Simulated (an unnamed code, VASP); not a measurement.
# Mo2SeS3 at 7 levels of theory: results, times and hardware

The system is a crystal of composition Mo2SeS3. A run at the HSE06 level (6 atoms, 6×6×2 k mesh) needed 53 s in the unnamed code, on 4 threads of an Arm Neoverse V1.

Cell: 6 atoms, space group P3m1, edges of 3.205, 3.205 and 12.596 Å, angles of 90°, 90° and 120°, 18.67 Å³ per atom. Single points with forces and stress, run with the unnamed code. Settings: no spin polarisation. Hardware for each run: 4 threads of an Arm Neoverse V1.

| Method | Basis | k mesh | Gap (eV) | Pressure (GPa) | Largest force (eV/Å) | Wall time | Notes |
| --- | --- | --- | --- | --- | --- | --- | --- |
| PBE | PAW, 420 eV | 6×6×2 | 0.75 | 2.5 | 0.215 | 2.6 s | also fields on a grid |
| r²SCAN | PAW, 500 eV | 12×12×2 | 0.81 | 1.2 | 0.055 | 12 s | also bands on a path |
| HSE06 | PAW, 420 eV | 6×6×2 | 1.17 | −2.2 | 0.399 | 53 s |  |
| LC-ωPBE | PAW, 420 eV | 6×6×2 | 4.95 | −7.3 | 0.998 | 60 s |  |
| PBE0 | PAW, 420 eV | 6×6×2 | 1.82 | −2.3 | 0.390 | 84 s | also bands on a path and fields on a grid |

No ratio to PBE is drawn for the higher levels, since the runs differ in settings. The gap is 0.42 eV wider with HSE06 than with PBE.

Starting cell: 6 atoms, space group P3m1, edges of 3.217, 3.217 and 13.483 Å, angles of 90°, 90° and 120°, 20.14 Å³ per atom. Relaxations of cell and atoms, computed with VASP 6.6.1. Settings: a 9×9×2 k mesh; no spin polarisation.

| Method | Basis | Relaxed volume (Å³/atom) | Gap (eV) |
| --- | --- | --- | --- |
| LDA | PAW (Mo_sv, S, Se), 500 eV | 17.56 | 0.77 |
| r²SCAN+rVV10 | PAW (Mo_sv, S, Se), 600 eV | 18.71 | 0.82 |

The HSE06 run was launched with `dft run input.yaml --threads 4 --pin off --max-ram 4608MiB --backend cpu --events-out ev --progress --plain --runs-dir out`.

Each time is the wall time of a single run on a shared host, where other jobs can slow it. The unnamed code was a development build of December 2026, and later builds may differ in speed. Gaps are read on the k mesh, which can miss the band edges. Results belong to these settings; their convergence is not shown here.
